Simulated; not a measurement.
# Hf2SF6 at 3 levels of theory: results, times and hardware

Hf2SF6 has 9 atoms, and is taken here as neutral and with spin multiplicity 3, which need not be its ground state. A run at the PBE0-D4/def2-TZVP level (303 basis functions) needed 49 s, on 4 threads of an Arm Neoverse V1.

Neighbour distances: Hf–Hf 3.47 Å, Hf–S 2.38 to 2.53 Å, Hf–F 1.91 to 2.44 Å. Single points, computed with an electronic-structure code. Settings: def2-TZVP (303 functions); unrestricted; no search from other starts; core potential. Hardware for each run: 4 threads of an Arm Neoverse V1.
- PBE-D4 (started from an earlier run): 11 s; energy −1093.38588 hartree
- r²SCAN-D4 (started from an earlier run): 33 s; energy −1093.85122 hartree
- PBE0-D4: 49 s; energy −1093.32671 hartree

No ratio to PBE-D4 is drawn for r²SCAN-D4 or PBE0-D4, because of different settings or a start from an earlier run.

The PBE0-D4 run was launched with `dft run in.yaml --threads 4 --pin off --events-out ev --progress --plain --max-ram 4787MiB`.

Times are wall-clock times, each measured once on a host shared with other jobs, which makes it rough. The program was a development build of December 2026, and later builds may differ in speed. The results hold for the settings shown, and need not be converged.
